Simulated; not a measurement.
What PBE and CCSD(T) cost for C4H12Ga2O

C4H12Ga2O has 19 atoms, and is taken here with a charge of +1 and with spin multiplicity 2. A run at the CCSD(T)/def2-TZVPP level (419 basis functions) finished in 5.2 min, on one NVIDIA H100 GPU and 5 threads of an AMD EPYC 7R13 (Zen 3). Every run below took under ten minutes.

Neighbour distances: Ga–O 1.79 Å, Ga–C 1.96 to 1.97 Å, C–H 1.09 Å. Single points, run with an electronic-structure code. Settings: unrestricted. Each run used one NVIDIA H100 GPU and 5 threads of an AMD EPYC 7R13 (Zen 3).

Method     Basis                       Energy (hartree)  Correlation energy (hartree)  Wall time  Notes
PBE-D4     def2-TZVPP (419 functions)  −4083.57435       –                             24 s
r²SCAN-D4  def2-TZVPP (419 functions)  −4084.30140       –                             34 s
B3LYP-D4   def2-TZVPP (419 functions)  −4084.58284       –                             20 s
PBE0-D4    def2-TZVPP (419 functions)  −4083.66644       –                             32 s
ωB97M-V    def2-TZVPP (419 functions)  −4084.09495       –                             37 s
B2PLYP     def2-TZVPP (419 functions)  −4083.50285       –                             28 s       23 frozen orbitals
MP2        def2-QZVPP (823 functions)  −4081.69386       −1.90443                      42 s       23 frozen orbitals
CCSD(T)    def2-TZVPP (419 functions)  −4081.17548       −1.47838                      5.2 min    23 frozen orbitals

No ratio to PBE-D4/def2-TZVPP is drawn for the higher levels, because of different settings or searches for a lower state. A busy host probably lengthened several of these runs.

Another geometry was used too. Neighbour distances: Ga–O 1.82 to 1.91 Å, Ga–C 1.84 to 2.08 Å, C–H 0.77 to 1.33 Å. No bond of normal length joins C4H11Ga2O and H, which come within 1.38 Å. The geometry need not be a minimum. Single point, computed with an electronic-structure code. Settings: ANO-RCC-VTZP (404 functions); unrestricted. RPA@HF (33 frozen orbitals) took 41 s on one NVIDIA H100 GPU and 5 threads of an AMD EPYC 7R13 (Zen 3). Result: energy −4118.56485 hartree, correlation energy −1.31136 hartree.

The CCSD(T)/def2-TZVPP run was launched with:
    dft run in.yaml --threads 5 --pin off --events-out ev --progress --plain --max-ram 66560MiB --backend cuda --devices 0, --max-vram 37GiB

Times are wall-clock times, each measured once on a shared host, where other jobs can slow it. Other jobs may have used the GPU too. The times of the program are those of a development build of December 2026. Unless noted, its times include a search for a lower state from other starts. Results belong to these settings; their convergence is not shown here.
